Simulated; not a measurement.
# C5H13B: results and run times by method

C5H13B (SMILES BCC(C)(C)C) has 19 atoms, and is taken here as neutral and with spin multiplicity 1. A run at the CCSD(T)/def2-SVP level (149 basis functions) took 28 s, on 4 threads of an Arm Neoverse V1. Every run below took under a minute.

Neighbour distances: C–C 1.53 Å, B–C 1.55 Å, C–H 1.09 to 1.10 Å, B–H 1.20 Å. Single points, computed with an electronic-structure code. Each one ran with 4 threads of an Arm Neoverse V1.

| Method | Basis | Energy (hartree) | Correlation energy (hartree) | HOMO–LUMO gap (eV) | Dipole (D) | Wall time | Notes |
| --- | --- | --- | --- | --- | --- | --- | --- |
| LDA | def2-TZVPP (368 functions) | −221.07447 | – | 4.71 | – | 2.7 s |  |
| BLYP-D4 | def2-TZVPP (368 functions) | −223.15358 | – | 5.01 | – | 4.3 s |  |
| B97M-V | def2-TZVPP (368 functions) | −223.29244 | – | 5.64 | – | 18 s |  |
| r²SCAN-D4 | def2-TZVPP (368 functions) | −223.12709 | – | 5.62 | 0.67 | 9.5 s | also forces |
| BHLYP-D4 | def2-TZVPP (368 functions) | −223.14596 | – | 9.65 | – | 7.0 s |  |
| HSE06-D4 | def2-TZVPP (368 functions) | −222.97897 | – | 6.52 | – | 6.5 s |  |
| PBE0-D4 | def2-TZVPP (368 functions) | −222.99524 | – | 7.31 | – | 6.0 s |  |
| B2PLYP | def2-TZVPP (368 functions) | −223.04571 | – | – | – | 13 s | 6 frozen orbitals |
| MP2 | def2-TZVPP (368 functions) | −222.65010 | −0.99233 | – | – | 8.5 s | 6 frozen orbitals |
| RPA@PBE | def2-TZVPP (368 functions) | −223.30859 | −1.70590 | – | – | 14 s | 6 frozen orbitals |
| CCSD(T) | def2-SVP (149 functions) | −222.34543 | −0.92590 | – | – | 28 s | 6 frozen orbitals |

At the same numerical settings on the same kind of machine, B2PLYP/def2-TZVPP took about 4.7 times as long as LDA/def2-TZVPP, MP2/def2-TZVPP about 3.2 times and RPA@PBE/def2-TZVPP about 5.1 times. No ratio to LDA/def2-TZVPP is drawn for r²SCAN-D4/def2-TZVPP or CCSD(T)/def2-SVP, since the runs differ in settings.

The CCSD(T)/def2-SVP run was launched with `dft run in.yaml --threads 4 --pin off --events-out ev --progress --plain --max-ram 11315MiB`.

Each time is the wall time of a single run on a host shared with other jobs, which makes it rough. The program was a development build of December 2026, and later builds may differ in speed. Unless noted, its times include a search for a lower state from other starts. Results belong to these settings; their convergence is not shown here.
